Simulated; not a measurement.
# The cost of calculations on C2H10N2Sn

C2H10N2Sn (SMILES [CH3][Sn]([CH3])([NH2])[NH2]) has 15 atoms, and is taken here as neutral and with spin multiplicity 3, which need not be its ground state. A run at the revPBE0/def2-TZVPD level (294 basis functions) needed 63 s, on 4 threads of an Arm Neoverse V2. Every run below took under five minutes.

Neighbour distances: Sn–N 2.03 Å, Sn–C 2.14 Å, N–H 1.01 Å, C–H 1.09 Å. Single point with forces, run with an electronic-structure code. Settings: STO-3G (57 functions); unrestricted. PBEsol-D3(BJ)-ATM took 9.5 s on 4 threads of an Arm Neoverse V2. Result: energy −6150.16368 hartree, dipole 1.36 D.

Another geometry was used too. Neighbour distances: Sn–N 2.00 to 2.04 Å, Sn–C 2.13 to 2.19 Å, N–H 0.80 to 1.10 Å, C–H 0.88 to 1.22 Å. The geometry need not be a minimum. Single point with forces, run with an electronic-structure code. Settings: def2-TZVPD (294 functions); unrestricted; core potential. revPBE0 took 63 s on 4 threads of an Arm Neoverse V2. Result: energy −405.71233 hartree, dipole 2.36 D.

The revPBE0/def2-TZVPD run was launched with `dft run in.yaml --threads 4 --pin off --events-out ev --progress --plain --max-ram 11315MiB`.

Each time is the wall time of a single run on a host shared with other jobs, which makes it rough. The times of the program are those of a development build of December 2026. Unless noted, its times include a search for a lower state from other starts. The results hold for the settings shown, and need not be converged.
